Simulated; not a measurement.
# How long does CCSD(T) take for C5H2F3N?

C5H2F3N (SMILES N#CC#CCC(F)(F)F) has 11 atoms, and is taken here as neutral and with spin multiplicity 1. A run at the CCSD(T)/def2-SVP level (136 basis functions) finished in 72 s, on 2 threads of an Arm Neoverse V2. Every run below took under five minutes.

Neighbour distances: C–F 1.34 Å, C–N 1.16 Å, C–C 1.21 to 1.53 Å, C–H 1.10 Å. Single points, computed with an electronic-structure code. Each run used 2 threads of an Arm Neoverse V2.

| Method | Basis | Energy (hartree) | Correlation energy (hartree) | Wall time | Notes |
| --- | --- | --- | --- | --- | --- |
| MP2 | def2-TZVPP (307 functions) | −545.12705 | −1.69381 | 17 s | 9 frozen orbitals |
| CCSD(T) | def2-SVP (136 functions) | −544.18987 | −1.40932 | 72 s | 9 frozen orbitals |

No ratio is drawn from the two times, since the runs differ in settings.

Another geometry was used too. Neighbour distances: C–F 1.34 Å, C–N 1.15 Å, C–C 1.21 to 1.53 Å, C–H 1.09 Å. Single point, run with an electronic-structure code. Settings: def2-SVP (136 functions); no search from other starts. r²SCAN-D4 took 1.2 s on 4 threads of an Arm Neoverse V2. Result: energy −545.26408 hartree.

The CCSD(T)/def2-SVP run was launched with `dft run input.yaml --threads 2 --pin off --max-ram 5220MiB --events-out events.jsonl --progress --plain --runs-dir runs`.

Times are wall-clock times, each measured once on a host shared with other jobs, which makes it rough. The times of the program are those of a development build of December 2026. Unless noted, its times include a search for a lower state from other starts. The results hold for the settings shown, and need not be converged.
